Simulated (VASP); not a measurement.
# In4Al4As4P4 at 3 levels of theory: results, times and hardware

The system is an interface cell of composition In4Al4As4P4. A run at the HSE06 level (16 atoms, 4×4×1 k mesh) finished in 40 min in VASP, on one NVIDIA H100 GPU and 4 MPI ranks on an AMD EPYC 7R13 (Zen 3).

Cell: 16 atoms, edges of 4.156, 4.156 and 22.638 Å, angles of 90°. Single points with forces and stress, run with VASP 6.6.1. Settings: no spin polarisation.

| Method | Basis | k mesh | Gap (eV) | Largest force (eV/Å) | Wall time | Hardware | Notes |
| --- | --- | --- | --- | --- | --- | --- | --- |
| PBEsol | PAW (Al, As, In_d, P), 400 eV | 6×6×1 | 0.97 | 0.020 | 6.2 min | 1 MPI rank, Intel Xeon |  |
| r²SCAN | PAW (Al, As, In_d, P), 440 eV | 4×4×1 | 1.49 | 0.085 | 9.9 min | 1 MPI rank, Intel Xeon | also fields on a grid |
| HSE06 | PAW (Al, As, In_d, P), 400 eV | 4×4×1 | 1.81 | 0.036 | 40 min | 1 × NVIDIA H100 + 4 MPI ranks, AMD EPYC 7R13 (Zen 3) | PRECFOCK = Fast |

No ratio to PBEsol is drawn for r²SCAN or HSE06, since the runs differ in hardware or settings. The times of r²SCAN and HSE06 include a first step with PBE, which took 2.9 min and 69 s. A busy host probably lengthened the run of HSE06.

Each step of the HSE06 run was launched with `mpirun -np 4 vasp_std > vasp.out`.

Times are wall-clock times, each measured once on a host shared with other jobs, which makes it rough. Other jobs may have used the GPU too. Gaps lie between the cell's highest filled and lowest empty level on the k mesh. Results belong to these settings; their convergence is not shown here.
